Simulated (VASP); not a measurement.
Timings for Si15C: PBEsol and HSE06

The system is a periodic cell of composition Si15C. A run at the HSE06 level (64 atoms, 1×1×1 k mesh) took 8.8 min in VASP, with 4 MPI ranks on a virtual AMD Turin. Every run below took under ten minutes.

Cell: 64 atoms, space group P1, edges of 10.608 Å, angles of 90°, 18.65 Å³ per atom. Single points with forces and stress, run with VASP 6.6.1. Settings: plane waves to 520 eV with PAW (C, Si); no spin polarisation.

Method  k mesh         Gap (eV)  Pressure (GPa)  Largest force (eV/Å)  Wall time  Hardware                                                 Notes
PBEsol  1×1×1 shifted  0.93      0.1             0.018                 5.6 min    1 MPI rank, Intel Xeon Platinum 8488C (Sapphire Rapids)  also fields on a grid
HSE06   1×1×1          1.03      0.2             0.140                 8.8 min    4 MPI ranks, virtual AMD Turin                           PRECFOCK = Fast

No ratio is drawn from the two times, since the runs differ in hardware and settings. The time of HSE06 includes a first step with PBE, which took 2.0 min. A busy host probably lengthened the runs of PBEsol and HSE06.

Each step of the HSE06 run was launched with:
    mpirun -np 4 vasp_gam > vasp.out

Each time is the wall time of a single run on a host shared with other jobs, which makes it rough. Gaps are read on the k mesh, which can miss the band edges. Results belong to these settings; their convergence is not shown here.
